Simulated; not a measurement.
# Timings for CHAlCaFO: HF and r²SCAN

CHAlCaFO has 6 atoms, and is taken here with a charge of −1 and with spin multiplicity 1. A run at the r²SCAN-D4/def2-SVPD level (125 basis functions) finished in 4.5 s, on 2 threads of an Arm Neoverse V1. Every run below took under ten seconds.

Neighbour distances include: Ca–Al 2.85 Å, Ca–O 3.02 Å, Ca–C 2.50 Å, Al–F 1.72 Å. Single points, computed with an electronic-structure code. Each one ran with 2 threads of an Arm Neoverse V1.
- r²SCAN-D4 (def2-SVPD, 125 functions; no search from other starts): 4.5 s; energy −1133.31599 hartree
- HF (STO-3G, 38 functions): 0.30 s; energy −1118.57293 hartree

No ratio is drawn from the two times, since the runs differ in settings.

The r²SCAN-D4/def2-SVPD run was launched with `dft run input.yaml --threads 2 --pin off --max-ram 4350MiB --events-out events.jsonl --progress --plain --runs-dir runs`.

Each time is the wall time of a single run on a shared host, where other jobs can slow it. The times of the program are those of a development build of December 2026. Unless noted, its times include a search for a lower state from other starts. The results hold for the settings shown, and need not be converged.
